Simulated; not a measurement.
The cost of calculations on YGa47N47

The system is a supercell of composition YGa47N47 with a charge of +3 per cell. A run at the HSE06 level (95 atoms, 1×1×1 shifted k mesh) needed 39 s, on one NVIDIA H100 GPU and 4 threads of an AMD EPYC 7R13 (Zen 3).

Cell: 95 atoms, edges of 11.150, 11.150 and 10.487 Å, angles of 90°, 90° and 120°, 11.88 Å³ per atom. Single points with forces, run with an electronic-structure code. Settings: a 1×1×1 shifted k mesh; no spin polarisation. Hardware for each run: one NVIDIA H100 GPU and 4 threads of an AMD EPYC 7R13 (Zen 3).

Method  Basis                         Gap (eV)  Largest force (eV/Å)  Wall time
r²SCAN  PAW (an earlier set), 500 eV  1.31      0.210                 5.3 s
HSE06   PAW (an earlier set), 420 eV  1.89      0.521                 39 s

No cost ratio is given, since the runs differ in settings.

Each time is the wall time of a single run on a host shared with other jobs, which makes it rough. Other jobs may have used the GPU too. The times of the program are those of a development build of December 2026. Gaps lie between the cell's highest filled and lowest empty level on the k mesh. The results hold for the settings shown, and need not be converged.
